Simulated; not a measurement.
# C8H14S3Zr: results and run times by method

C8H14S3Zr has 26 atoms, and is taken here with a charge of −1 and with spin multiplicity 2. A run at the PBE0-D4/def2-TZVP level (483 basis functions) finished in 7.0 s, on one NVIDIA H100 GPU and 2 threads of an AMD EPYC 7R13 (Zen 3).

Neighbour distances include: Zr–S 2.45 Å, Zr–C 2.51 to 2.53 Å, C–S 1.84 Å, C–C 1.42 to 1.43 Å. Single points, run with an electronic-structure code. Settings: def2-TZVP (483 functions); unrestricted; no search from other starts; density fitting; core potential. Each run used one NVIDIA H100 GPU and 2 threads of an AMD EPYC 7R13 (Zen 3).
- PBE-D4 (started from an earlier run): 4.6 s; energy −1554.35266 hartree
- BHLYP-D4 (started from an earlier run): 4.7 s; energy −1554.96390 hartree
- PBE0-D4: 7.0 s; energy −1554.46248 hartree

No ratio to PBE-D4 is drawn for BHLYP-D4 or PBE0-D4, because of different settings or a start from an earlier run. The highest filled level lies above zero in at least one run, where the extra charge is then held only by the finite basis.

The PBE0-D4 run was launched with `dft run in.yaml --threads 2 --pin off --events-out ev --progress --plain --max-ram 22528MiB --backend cuda --devices 0, --max-vram 18GiB`.

Times are wall-clock times, each measured once on a shared host, where other jobs can slow it. Other jobs may have used the GPU too. The program was a development build of December 2026, and later builds may differ in speed. Results belong to these settings; their convergence is not shown here.
